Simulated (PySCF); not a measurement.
Timings for C7H7F: PBE0 and B3LYP

C7H7F (SMILES C#CC(C=CC)=CF) has 15 atoms, and is taken here as neutral and with spin multiplicity 1. An NMR calculation at the B3LYP level (255 basis functions) needed 67 s in PySCF, on 1 thread of an Intel Xeon Platinum 8488C (Sapphire Rapids).

Neighbour distances: C–F 1.34 Å, C–C 1.20 to 1.49 Å, C–H 1.05 to 1.09 Å. NMR calculations, computed with PySCF 2.14.0 (with in-house routines). Settings: density fitting. Each one ran with 1 thread of an Intel Xeon Platinum 8488C (Sapphire Rapids).

Method  Basis                        Mean C shielding (ppm)  Mean H shielding (ppm)  HOMO–LUMO gap (eV)  Wall time  Notes
B3LYP   Sadlej pVTZ (255 functions)  91.0                    27.58                   4.99                67 s       continuum solvent, chloroform
PBE0    pcSseg-1 (171 functions)     81.1                    27.53                   5.46                21 s       also field gradients

No ratio is drawn from the two times, since the runs differ in settings.

Each time is the wall time of a single run on a host shared with other jobs, which makes it rough. Results belong to these settings; their convergence is not shown here.
